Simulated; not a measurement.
# Ga4As3N: results and run times by method

The system is a crystal of composition Ga4As3N. A run at the HSE06 level (8 atoms, 4×4×4 k mesh) needed 4.0 min, on 4 threads of an Arm Neoverse V2. Every run below took under five minutes.

Cell: 8 atoms, space group I-42m, edges of 6.533 Å, angles of 131.3°, 131.3° and 71.4°, 19.26 Å³ per atom. Single points with forces, stress and bands on a path, run with an electronic-structure code. Settings: no spin polarisation. Each run used 4 threads of an Arm Neoverse V2.

| Method | Basis | k mesh | Gap (eV) | Pressure (GPa) | Largest force (eV/Å) | Wall time | Notes |
| --- | --- | --- | --- | --- | --- | --- | --- |
| PBE | PAW, 420 eV | 6×6×6 | 0.17 | 3.3 | 0.024 | 19 s | also fields on a grid |
| r²SCAN | PAW, 500 eV | 6×6×6 | 0.53 | 0.0 | 0.001 | 21 s | also fields on a grid |
| HSE06 | PAW, 420 eV | 4×4×4 | 0.94 | 0.4 | 0.075 | 4.0 min |  |
| PBE0 | PAW, 420 eV | 4×4×4 | 1.54 | 0.1 | 0.065 | 4.0 min |  |

No ratio to PBE is drawn for r²SCAN, HSE06 or PBE0, since the runs differ in settings.

Starting cell: 8 atoms, space group I-42m, edges of 6.615 Å, angles of 131.2°, 131.2° and 71.4°, 20.02 Å³ per atom. Relaxation of cell and atoms, computed with an electronic-structure code. Settings: plane waves to 500 eV with PAW; a 6×6×6 k mesh; no spin polarisation. r²SCAN took 66 s on 4 threads of an Arm Neoverse V2. Result: relaxed volume 19.26 Å³/atom, gap 0.53 eV.

The HSE06 run was launched with `dft run input.yaml --threads 4 --pin off --max-ram 6451MiB --backend cpu --events-out ev --progress --plain --runs-dir out`.

Each time is the wall time of a single run on a host shared with other jobs, which makes it rough. The times of the program are those of a development build of December 2026. Gaps are read on the k mesh, which can miss the band edges. The results hold for the settings shown, and need not be converged.
